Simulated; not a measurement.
# How long does CCSD(T) take for C6H11B?

C6H11B (SMILES BC1C=CCC1C) has 18 atoms, and is taken here as neutral and with spin multiplicity 1. A run at the CCSD(T)/def2-SVP level (153 basis functions) needed 39 s, on 4 threads of an Arm Neoverse V1. Every run below took under a minute.

Neighbour distances: C–C 1.35 to 1.55 Å, B–C 1.56 Å, C–H 1.09 to 1.11 Å, B–H 1.21 Å. Single points, computed with an electronic-structure code. Each one ran with 4 threads of an Arm Neoverse V1.

| Method | Basis | Energy (hartree) | Correlation energy (hartree) | Wall time | Notes |
| --- | --- | --- | --- | --- | --- |
| MP2 | def2-TZVPP (371 functions) | −259.45465 | −1.11080 | 14 s | 7 frozen orbitals |
| CCSD(T) | def2-SVP (153 functions) | −259.09446 | −1.02783 | 39 s | 7 frozen orbitals |

No cost ratio is given, since the runs differ in settings.

Another geometry was used too. Neighbour distances: C–C 1.33 to 1.54 Å, B–C 1.57 Å, C–H 1.08 to 1.10 Å, B–H 1.17 Å. Single point, run with an electronic-structure code. Settings: def2-SVP (153 functions); no search from other starts. r²SCAN-D4 took 2.5 s on 4 threads of an Arm Neoverse V1. Result: energy −259.70697 hartree.

The CCSD(T)/def2-SVP run was launched with `dft run input.yaml --threads 4 --pin off --max-ram 7830MiB --events-out events.jsonl --progress --plain --runs-dir runs`.

Each time is the wall time of a single run on a host shared with other jobs, which makes it rough. The times of the program are those of a development build of December 2026. Unless noted, its times include a search for a lower state from other starts. Results belong to these settings; their convergence is not shown here.
